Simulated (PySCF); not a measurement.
What KT2 and PBE0 cost for C6H11Ga

C6H11Ga (SMILES C=CC1C[CH2][GaH][CH2]1) has 18 atoms, and is taken here as neutral and with spin multiplicity 1. A TDDFT calculation at the PBE0/def2-SVPD level (246 basis functions) finished in 82 s in PySCF, on 1 thread of an Arm Neoverse N1. Every run below took under five minutes.

Neighbour distances: Ga–C 2.04 to 2.05 Å, C–C 1.33 to 1.56 Å, Ga–H 1.60 Å, C–H 1.08 to 1.10 Å. TDDFT calculations with polarisability, computed with PySCF 2.14.0 (with in-house routines). Settings: density fitting. Hardware for each run: 1 thread of an Arm Neoverse N1.

Method  Basis                      Lowest singlet excitation (eV)  HOMO–LUMO gap (eV)  Wall time  Notes
KT2     6-311G** (218 functions)   4.04                            3.95                79 s       3 singlets and 5 triplets
PBE0    def2-SVPD (246 functions)  4.56                            5.95                82 s       6 singlets and 2 triplets

No ratio is drawn from the two times, since the runs differ in settings.

Times are wall-clock times, each measured once on a shared host, where other jobs can slow it. Results belong to these settings; their convergence is not shown here.
